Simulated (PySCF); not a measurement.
# Timings for C5H11BrO: KT2 and PBE0

C5H11BrO (SMILES CC(C)OCCBr) has 18 atoms, and is taken here as neutral and with spin multiplicity 1. A TDDFT calculation at the PBE0/def2-SVPD level (252 basis functions) needed 49 s in PySCF, on 1 thread of an Arm Neoverse V2. Every run below took under five minutes.

Neighbour distances: C–Br 1.94 Å, C–O 1.40 to 1.43 Å, C–C 1.53 Å, C–H 1.09 to 1.10 Å. TDDFT calculations with polarisability and fields on a grid, computed with PySCF 2.14.0 (with in-house routines). Settings: density fitting. Each run used 1 thread of an Arm Neoverse V2.
- KT2 (ANO-RCC-VDZP, 166 functions; 3 singlets): 98 s; lowest singlet excitation 5.22 eV, HOMO–LUMO gap 5.03 eV
- PBE0 (def2-SVPD, 252 functions; 6 singlets and 2 triplets): 49 s; lowest singlet excitation 6.09 eV, HOMO–LUMO gap 7.36 eV

No ratio is drawn from the two times, since the runs differ in settings.

Times are wall-clock times, each measured once on a shared host, where other jobs can slow it. Results belong to these settings; their convergence is not shown here.
